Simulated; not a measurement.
# What HF and r²SCAN cost for C2H4Si2

C2H4Si2 (SMILES C#C[SiH2][SiH]) has 8 atoms, and is taken here as neutral and with spin multiplicity 1. A run at the r²SCAN-D4/def2-SVP level (84 basis functions) finished in 2.2 s, on 2 threads of an Intel Xeon at 2.5 GHz (Skylake/Cascade Lake).

Neighbour distances include: Si–Si 2.29 Å, Si–C 1.86 Å, C–C 1.20 Å, Si–H 1.48 to 1.50 Å. Single points, computed with an electronic-structure code. Hardware for each run: 2 threads of an Intel Xeon at 2.5 GHz (Skylake/Cascade Lake).
- r²SCAN-D4 (def2-SVP, 84 functions; no search from other starts): 2.2 s; energy −657.10609 hartree
- HF (STO-3G, 32 functions): 0.45 s; energy −648.18961 hartree

No cost ratio is given, since the runs differ in settings.

The r²SCAN-D4/def2-SVP run was launched with `dft run input.yaml --threads 2 --pin off --max-ram 4350MiB --events-out events.jsonl --progress --plain --runs-dir runs`.

Each time is the wall time of a single run on a shared host, where other jobs can slow it. The program was a development build of December 2026, and later builds may differ in speed. Unless noted, its times include a search for a lower state from other starts. Results belong to these settings; their convergence is not shown here.
